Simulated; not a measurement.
# How long does PBE0 take for C3H5BrFLi?

C3H5BrFLi has 11 atoms, and is taken here as neutral and with spin multiplicity 3, which need not be its ground state. A run at the PBE0/def2-SVPD level (176 basis functions) needed 16 s, on 2 threads of an Arm Neoverse V1. Every run below took under a minute.

Neighbour distances include: Li–Br 2.20 Å, C–F 1.39 Å, C–C 1.32 to 1.48 Å, Li–F 1.85 Å. Single point, run with an electronic-structure code. Settings: def2-SVPD (176 functions); unrestricted. PBE0 took 16 s on 2 threads of an Arm Neoverse V1. Result: energy −2797.74516 hartree.

Another geometry was used too. Neighbour distances include: Li–Br 2.25 Å, C–F 1.39 Å, C–C 1.32 to 1.48 Å, Li–F 1.85 Å. Single point, run with an electronic-structure code. Settings: def2-SVP (122 functions); unrestricted; no search from other starts. r²SCAN-D4 took 6.9 s on 2 threads of an Arm Neoverse V1. Result: energy −2798.15326 hartree.

The PBE0/def2-SVPD run was launched with `dft run input.yaml --threads 2 --pin off --max-ram 4350MiB --events-out events.jsonl --progress --plain --runs-dir runs`.

Times are wall-clock times, each measured once on a host shared with other jobs, which makes it rough. The program was a development build of December 2026, and later builds may differ in speed. Unless noted, its times include a search for a lower state from other starts. The results hold for the settings shown, and need not be converged.
